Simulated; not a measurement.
# The cost of calculations on C2H9AlBN

C2H9AlBN (SMILES CB[NH][AlH][CH3]) has 14 atoms, and is taken here as neutral and with spin multiplicity 1. A run at the CCSD(T)/def2-TZVPP level (292 basis functions) finished in 3.1 min, on 4 threads of an Arm Neoverse V2.

Neighbour distances include: Al–N 1.80 Å, Al–C 1.95 Å, B–N 1.41 Å, B–C 1.57 Å. Single points, run with an electronic-structure code. Each one ran with 4 threads of an Arm Neoverse V2.

| Method | Basis | Energy (hartree) | Correlation energy (hartree) | HOMO–LUMO gap (eV) | Dipole (D) | Wall time | Notes |
| --- | --- | --- | --- | --- | --- | --- | --- |
| PBE-D4 | def2-TZVPP (292 functions) | −403.44451 | – | 5.14 | 1.64 | 2.7 s | also forces |
| r²SCAN-D4 | def2-TZVPP (292 functions) | −403.68340 | – | 5.81 | 1.58 | 4.5 s | also forces |
| B3LYP-D4 | def2-TZVPP (292 functions) | −403.86575 | – | 6.92 | 1.57 | 4.6 s | also forces |
| PBE0-D4 | def2-TZVPP (292 functions) | −403.49730 | – | 7.32 | – | 2.9 s |  |
| ωB97X-V | def2-TZVPP (292 functions) | −403.72460 | – | 11.67 | – | 8.0 s |  |
| B2PLYP | def2-TZVPP (292 functions) | −403.54411 | – | – | – | 5.5 s | 9 frozen orbitals |
| MP2 | def2-QZVPP (568 functions) | −402.99766 | −0.79937 | – | – | 25 s | 9 frozen orbitals |
| CCSD(T) | def2-TZVPP (292 functions) | −403.01741 | −0.83426 | – | – | 3.1 min | 9 frozen orbitals |

With matching settings and hardware, r²SCAN-D4/def2-TZVPP took about 1.7 times as long as PBE-D4/def2-TZVPP, and B3LYP-D4/def2-TZVPP about 1.7 times. No ratio to PBE-D4/def2-TZVPP is drawn for the other higher levels, since the runs differ in settings.

The CCSD(T)/def2-TZVPP run was launched with `dft run in.yaml --threads 4 --pin off --events-out ev --progress --plain --max-ram 10444MiB`.

Times are wall-clock times, each measured once on a host shared with other jobs, which makes it rough. The program was a development build of December 2026, and later builds may differ in speed. Unless noted, its times include a search for a lower state from other starts. The results hold for the settings shown, and need not be converged.
